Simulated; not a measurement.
What r²SCAN and PBE0 cost for GeSiHF

GeSiHF (SMILES [F][Ge]#[SiH]) has 4 atoms, and is taken here as neutral and with spin multiplicity 1. A geometry optimisation at the PBE0/def2-TZVP level (122 basis functions) took 56 s, on 1 thread of an Intel Xeon Platinum 8488C (Sapphire Rapids).

Neighbour distances: Ge–Si 2.45 Å, Ge–F 1.87 Å, Si–H 1.53 Å. Single points, run with an electronic-structure code. Hardware for each run: 2 threads of an Intel Xeon Platinum 8375C (Ice Lake).

Method     Basis                    Energy (hartree)  HOMO–LUMO gap (eV)  Wall time  Notes
r²SCAN-D4  def2-SVP (69 functions)  −2466.36937       1.06                1.4 s      no search from other starts
HF         STO-3G (33 functions)    −2435.84344       –                   0.26 s

No ratio is drawn from the two times, since the runs differ in settings.

Neighbour distances at the start: Ge–Si 2.27 Å, Ge–F 1.88 Å, Si–H 1.48 Å. Geometry optimisation, computed with an electronic-structure code. Settings: def2-TZVP (122 functions). PBE0 took 56 s on 1 thread of an Intel Xeon Platinum 8488C (Sapphire Rapids). Result: energy −2466.49355 hartree, dipole 0.99 D.

The PBE0/def2-TZVP run was launched with:
    dft run in.yaml --threads 1 --pin off --events-out ev --progress --plain --max-ram 2176MiB

Each time is the wall time of a single run on a shared host, where other jobs can slow it. The program was a development build of December 2026, and later builds may differ in speed. Unless noted, its times include a search for a lower state from other starts. Results belong to these settings; their convergence is not shown here.
